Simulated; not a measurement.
# How long does HSE06 take for Hf31O65?

The system is a supercell of composition Hf31O65 with a charge of +2 per cell. A run at the HSE06 level (96 atoms, 1×1×1 shifted k mesh) finished in 1.8 min, on one NVIDIA GB300 GPU and 8 threads of an Arm Neoverse V2. Every run below took under five minutes.

Cell: 96 atoms, edges of 10.192, 10.353 and 10.541 Å, angles of 90°, 99.6° and 90°, 11.42 Å³ per atom. Single point with forces, populations and analysis of states, run with an electronic-structure code. Settings: plane waves to 420 eV with PAW; a 1×1×1 shifted k mesh; no spin polarisation; symmetry off. HSE06 took 1.8 min on one NVIDIA GB300 GPU and 8 threads of an Arm Neoverse V2. Result: gap 0.24 eV, largest force 1.519 eV/Å.

At one k point in this cell, the results of HSE06 may be off. The forces show that the atoms are well away from equilibrium.

Starting cell: 96 atoms, edges of 10.192, 10.353 and 10.541 Å, angles of 90°, 99.6° and 90°, 11.42 Å³ per atom. Its atoms' positions may differ from those above. Relaxation of the atoms, run with an electronic-structure code. Further output: populations. Settings: plane waves to 420 eV with PAW; a 1×1×1 shifted k mesh; no spin polarisation; symmetry off. PBEsol took 29 s on one NVIDIA GB300 GPU and 8 threads of an Arm Neoverse V2. Result: gap 0.06 eV.

The HSE06 run was launched with `dft run in.yaml --threads 8 --pin off --max-ram 118750MiB --runs-dir r --events-out ev --progress --plain --backend cuda --devices 0,`.

Each time is the wall time of a single run on a host shared with other jobs, which makes it rough. Other jobs may have used the GPU too. The times of the program are those of a development build of December 2026. Gaps lie between the cell's highest filled and lowest empty level on the k mesh. The results hold for the settings shown, and need not be converged.
